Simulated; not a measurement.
# C3H3NS at 3 levels of theory: results, times and hardware

C3H3NS (SMILES N#CC=CS) has 8 atoms, and is taken here as neutral and with spin multiplicity 1. A run at the CCSD(T)/def2-SVP level (89 basis functions) took 4.5 s, on 2 threads of an AMD EPYC 7R43 (Zen 3).

Neighbour distances include: C–S 1.74 Å, C–N 1.18 Å, C–C 1.36 to 1.42 Å, S–H 1.36 Å. Single points, computed with an electronic-structure code. Each run used 2 threads of an AMD EPYC 7R43 (Zen 3).

| Method | Basis | Energy (hartree) | Correlation energy (hartree) | Wall time | Notes |
| --- | --- | --- | --- | --- | --- |
| MP2 | def2-TZVPP (208 functions) | −568.20020 | −0.83295 | 4.5 s | 9 frozen orbitals |
| CCSD(T) | def2-SVP (89 functions) | −567.77420 | −0.74016 | 4.5 s | 9 frozen orbitals |

No cost ratio is given, since the runs differ in settings.

Another geometry was used too. Neighbour distances include: C–S 1.73 Å, C–N 1.15 Å, C–C 1.34 to 1.40 Å, S–H 1.34 Å. Single point, run with an electronic-structure code. Settings: def2-SVP (89 functions); no search from other starts. r²SCAN-D4 took 1.2 s on 2 threads of an AMD EPYC 7R43 (Zen 3). Result: energy −568.64372 hartree, HOMO–LUMO gap 4.10 eV.

The CCSD(T)/def2-SVP run was launched with `dft run input.yaml --threads 2 --pin off --max-ram 5220MiB --events-out events.jsonl --progress --plain --runs-dir runs`.

Times are wall-clock times, each measured once on a host shared with other jobs, which makes it rough. The times of the program are those of a development build of December 2026. Unless noted, its times include a search for a lower state from other starts. The results hold for the settings shown, and need not be converged.
